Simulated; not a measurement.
# Timings for CuZn15O15: PBE, HSE06 and more

The system is a supercell of composition CuZn15O15 with a charge of −1 per cell. A run at the HSE06 level (31 atoms, 1×1×1 shifted k mesh) finished in 71 s, on 8 threads of an AMD EPYC 7R43 (Zen 3), building on an earlier run.

Cell: 31 atoms, edges of 6.560, 6.560 and 10.588 Å, angles of 90°, 90° and 120°, 12.73 Å³ per atom. Single points with forces, run with an electronic-structure code. Settings: a 1×1×1 shifted k mesh; no spin polarisation. Hardware for each run: 8 threads of an AMD EPYC 7R43 (Zen 3).
- PBE (plane waves to 550 eV with PAW (an earlier set)): 11 s; gap 2.26 eV, largest force 0.031 eV/Å
- r²SCAN (plane waves to 500 eV with PAW (an earlier set)): 13 s; gap 2.59 eV, largest force 0.177 eV/Å
- HSE06 (plane waves to 420 eV with PAW (an earlier set); started from an earlier run; also populations and analysis of states): 71 s; gap 3.62 eV, largest force 0.394 eV/Å

No ratio to PBE is drawn for r²SCAN or HSE06, since the runs differ in settings. At one k point in this cell, the results of HSE06 may be off.

The HSE06 run was launched with `dft run input.yaml --threads 8 --pin off --max-ram 19783MiB --backend cpu --events-out ev --progress --plain --runs-dir out`.

Times are wall-clock times, each measured once on a host shared with other jobs, which makes it rough. The program was a development build of December 2026, and later builds may differ in speed. Gaps lie between the cell's highest filled and lowest empty level on the k mesh. The 1×1×1 mesh is coarse, and a denser one would cost more. The results hold for the settings shown, and need not be converged.
